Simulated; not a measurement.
Timings for C7H9FeO4P: LDA, CCSD(T) and more

C7H9FeO4P (SMILES C[P+](C)(C)[Fe-5]([C]#[O+])([C]#[O+])([C]#[O+])[C]#[O+]) has 22 atoms, and is taken here as neutral and with spin multiplicity 1. A run at the CCSD(T)/def2-TZVPP level (573 basis functions) needed 1.8 min, on one NVIDIA H100 GPU and 11 threads of an AMD EPYC 7R13 (Zen 3). Every run below took under five minutes.

Neighbour distances include: Fe–P 2.21 Å, Fe–C 1.77 to 1.78 Å, C–P 1.82 Å, C–O 1.14 Å. Single points, computed with an electronic-structure code. Each run used one NVIDIA H100 GPU and 11 threads of an AMD EPYC 7R13 (Zen 3).

Method     Basis                        Energy (hartree)  Correlation energy (hartree)  HOMO–LUMO gap (eV)  Dipole (D)  Wall time  Notes
LDA        def2-TZVPP (573 functions)   −2170.25264       –                             3.64                –           2.1 s
revPBE-D4  def2-TZVPP (573 functions)   −2178.31115       –                             3.67                –           2.1 s
B97M-V     def2-TZVPP (573 functions)   −2178.06762       –                             3.95                –           3.1 s
r²SCAN-D4  def2-TZVPP (573 functions)   −2178.21378       –                             4.00                5.58        2.7 s      also forces
HSE06-D4   def2-TZVPP (573 functions)   −2177.46555       –                             5.07                –           2.7 s
PBE0-D4    def2-TZVPP (573 functions)   −2177.50851       –                             5.84                –           2.3 s
ωB97X-V    def2-TZVPP (573 functions)   −2178.10989       –                             10.27               –           3.5 s
B2PLYP     def2-TZVPP (573 functions)   −2177.88636       –                             –                   –           5.5 s      21 frozen orbitals
MP2        def2-QZVPP (1067 functions)  −2176.57162       −3.50694                      –                   –           9.5 s      21 frozen orbitals
RPA@PBE    def2-TZVPP (573 functions)   −2177.41413       −4.64261                      –                   –           4.8 s      21 frozen orbitals
CCSD(T)    def2-TZVPP (573 functions)   −2176.24874       −3.24239                      –                   –           1.8 min    21 frozen orbitals

No ratio to LDA/def2-TZVPP is drawn for the higher levels, because of different settings or a GPU on a shared host.

The CCSD(T)/def2-TZVPP run was launched with:
    dft run in.yaml --threads 11 --pin off --events-out ev --progress --plain --max-ram 110592MiB --backend cuda --devices 0, --max-vram 75GiB

Times are wall-clock times, each measured once on a shared host, where other jobs can slow it. The times of the program are those of a development build of December 2026. Unless noted, its times include a search for a lower state from other starts. Results belong to these settings; their convergence is not shown here.
